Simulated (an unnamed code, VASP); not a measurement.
# How long does HSE06 take for In3Ga3As3P3?

The system is an interface cell of composition In3Ga3As3P3. A run at the HSE06 level (12 atoms, 4×4×1 k mesh) took 5.8 s in the unnamed code, on one NVIDIA GB200 GPU and 8 threads of an Arm Neoverse V2.

Cell: 12 atoms, edges of 4.002, 4.002 and 20.236 Å, angles of 90°, 90° and 120°. Single points with forces, populations and analysis of states, computed with the unnamed code. Settings: a 4×4×1 k mesh; no spin polarisation. Each one ran with one NVIDIA GB200 GPU and 8 threads of an Arm Neoverse V2.
- r²SCAN (plane waves to 500 eV with PAW): 1.9 s; gap 0.56 eV, largest force 0.065 eV/Å
- HSE06 (plane waves to 420 eV with PAW): 5.8 s; gap 0.95 eV, largest force 0.048 eV/Å

No ratio is drawn from the two times, since the runs differ in settings.

The cell is the same as above. Single points with forces and stress, run with VASP 6.6.1. Settings: no spin polarisation.
- PBEsol (plane waves to 400 eV with PAW (As, Ga_d, In_d, P); 6×6×2 mesh; also fields on a grid): gap 0.08 eV, largest force 0.042 eV/Å
- r²SCAN (plane waves to 440 eV with PAW (As, Ga_d, In_d, P); 4×4×1 mesh): gap 0.54 eV, largest force 0.045 eV/Å
- HSE06 (plane waves to 400 eV with PAW (As, Ga_d, In_d, P); 4×4×1 mesh; PRECFOCK = Fast; also fields on a grid): gap 0.94 eV, largest force 0.059 eV/Å

Another structure of this composition, at the start: 12 atoms, edges of 4.007, 4.007 and 24.598 Å, angles of 119.3°, 60.7° and 120°. Relaxation of the atoms and part of the cell, run with the unnamed code. Further output: populations and fields on a grid. Settings: plane waves to 500 eV with PAW; a 9×9×1 k mesh; no spin polarisation. r²SCAN took 5.3 min on 2 threads of an AMD EPYC 7R43 (Zen 3). Result: gap 0.93 eV.

The HSE06 (unnamed code) run was launched with `dft run in.yaml --threads 8 --pin off --max-ram 118750MiB --runs-dir r --events-out ev --progress --plain --backend cuda --devices 0, --max-vram 170GiB`.

Each time is the wall time of a single run on a shared host, where other jobs can slow it. Other jobs may have used the GPU too. The unnamed code was a development build of December 2026, and later builds may differ in speed. Gaps lie between the cell's highest filled and lowest empty level on the k mesh. Results belong to these settings; their convergence is not shown here.
